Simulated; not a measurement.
# How long does r²SCAN take for C5H6N2OS?

C5H6N2OS (SMILES C=C(OC)c1cnsn1) has 15 atoms, and is taken here as neutral and with spin multiplicity 1. A run at the r²SCAN-D4/def2-SVP level (160 basis functions) needed 2.2 s, on 4 threads of an Arm Neoverse V2. Every run below took under ten seconds.

Neighbour distances include: N–S 1.62 Å, C–O 1.36 to 1.41 Å, C–N 1.31 to 1.32 Å, C–C 1.33 to 1.46 Å. Single points, computed with an electronic-structure code. Each run used 4 threads of an Arm Neoverse V2.
- r²SCAN-D4 (def2-SVP, 160 functions; no search from other starts): 2.2 s; energy −776.37202 hartree
- HF (STO-3G, 55 functions): 0.22 s; energy −764.94655 hartree

No ratio is drawn from the two times, since the runs differ in settings.

The r²SCAN-D4/def2-SVP run was launched with `dft run input.yaml --threads 4 --pin off --max-ram 7830MiB --events-out events.jsonl --progress --plain --runs-dir runs`.

Times are wall-clock times, each measured once on a host shared with other jobs, which makes it rough. The program was a development build of December 2026, and later builds may differ in speed. Unless noted, its times include a search for a lower state from other starts. The results hold for the settings shown, and need not be converged.
